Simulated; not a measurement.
# The cost of calculations on CH5FOSSi

CH5FOSSi has 10 atoms, and is taken here with a charge of −1 and with spin multiplicity 2. A run at the CCSD(T)/6-31G* level (88 basis functions) took 38 s, on 4 threads of an Intel Xeon 6975P-C (Granite Rapids). Every run below took under a minute.

Neighbour distances include: Si–O 1.65 Å, C–S 1.79 Å, Si–C 1.90 Å, C–F 1.40 Å. Single points, run with an electronic-structure code. Hardware for each run: 4 threads of an Intel Xeon 6975P-C (Granite Rapids).

| Method | Basis | Energy (hartree) | Correlation energy (hartree) | Wall time | Notes |
| --- | --- | --- | --- | --- | --- |
| B3LYP | def2-SVP (103 functions) | −903.46167 | – | 8.0 s | unrestricted; also forces |
| BHLYP-D3(BJ)-ATM | STO-3G (38 functions) | −892.69371 | – | 0.80 s | restricted open-shell; also forces |
| CCSD(T) | 6-31G* (88 functions) | −902.20049 | −0.79348 | 38 s | no frozen orbitals; unrestricted |

No ratio to B3LYP/def2-SVP is drawn for CCSD(T)/6-31G*, since the runs differ in settings.

The CCSD(T)/6-31G* run was launched with `dft run in.yaml --threads 4 --pin off --events-out ev --progress --plain --max-ram 10444MiB`.

Times are wall-clock times, each measured once on a host shared with other jobs, which makes it rough. The times of the program are those of a development build of December 2026. Unless noted, its times include a search for a lower state from other starts. The results hold for the settings shown, and need not be converged.
